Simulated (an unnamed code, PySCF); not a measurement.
# What CCSD(T) cost for C3H5FO3

C3H5FO3 (SMILES COC(F)C(=O)O) has 12 atoms, and is taken here as neutral and with spin multiplicity 1. A run at the CCSD(T)/def2-SVP level (123 basis functions) took 18 s in the unnamed code, on 2 threads of an Intel Xeon.

Neighbour distances include: C–F 1.38 Å, C–O 1.19 to 1.42 Å, C–C 1.54 Å, O–H 0.97 Å. NMR calculations, computed with PySCF 2.14.0 (with in-house routines). Settings: density fitting. Hardware for each run: 1 thread of an Arm Neoverse V2.
- OLYP (pcSseg-1, 144 functions; also field gradients): mean C shielding 73.5 ppm, mean H shielding 27.05 ppm, HOMO–LUMO gap 5.41 eV
- PBE0 (6-31++G**, 156 functions): mean C shielding 91.1 ppm, mean H shielding 27.12 ppm, HOMO–LUMO gap 8.02 eV

Another geometry was used too. Neighbour distances include: C–F 1.38 Å, C–O 1.21 to 1.42 Å, C–C 1.54 Å, O–H 0.98 Å. Single points, run with the unnamed code. Each run used 2 threads of an Intel Xeon.
- MP2 (def2-TZVPP, 287 functions; 7 frozen orbitals): 9.3 s; energy −442.16537 hartree, correlation energy −1.44057 hartree
- CCSD(T) (def2-SVP, 123 functions; 7 frozen orbitals): 18 s; energy −441.39820 hartree, correlation energy −1.20504 hartree

No cost ratio is given, since the runs differ in settings.

Neighbour distances include: C–F 1.38 Å, C–O 1.19 to 1.42 Å, C–C 1.54 Å, O–H 0.97 Å. Single point, run with the unnamed code. Settings: def2-SVP (123 functions); no search from other starts. r²SCAN-D4 took 1.8 s on 2 threads of an Intel Xeon. Result: energy −442.28285 hartree.

The CCSD(T)/def2-SVP run was launched with `dft run input.yaml --threads 2 --pin off --max-ram 4350MiB --events-out events.jsonl --progress --plain --runs-dir runs`.

Times are wall-clock times, each measured once on a host shared with other jobs, which makes it rough. The times of the unnamed code are those of a development build of December 2026. Unless noted, its times include a search for a lower state from other starts. The results hold for the settings shown, and need not be converged.
